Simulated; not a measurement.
# Timings for CH5LiSn: HF and r²SCAN

CH5LiSn has 8 atoms, and is taken here as neutral and with spin multiplicity 1. A run at the r²SCAN-D4/def2-SVP level (74 basis functions) took 4.8 s, on 1 thread of an AMD EPYC (Zen 3).

Neighbour distances: Sn–C 2.26 Å, Li–Sn 2.75 Å, C–H 1.09 Å, Li–H 1.65 to 1.66 Å. Single points, computed with an electronic-structure code. Each one ran with 1 thread of an AMD EPYC (Zen 3).
- r²SCAN-D4 (def2-SVP, 74 functions; no search from other starts; core potential): 4.8 s; energy −262.92087 hartree
- HF (STO-3G, 42 functions): 1.2 s; energy −6010.90515 hartree

No ratio is drawn from the two times, since the runs differ in settings.

The r²SCAN-D4/def2-SVP run was launched with `dft run input.yaml --threads 1 --pin off --max-ram 2610MiB --events-out events.jsonl --progress --plain --runs-dir runs`.

Times are wall-clock times, each measured once on a host shared with other jobs, which makes it rough. The times of the program are those of a development build of December 2026. Unless noted, its times include a search for a lower state from other starts. The results hold for the settings shown, and need not be converged.
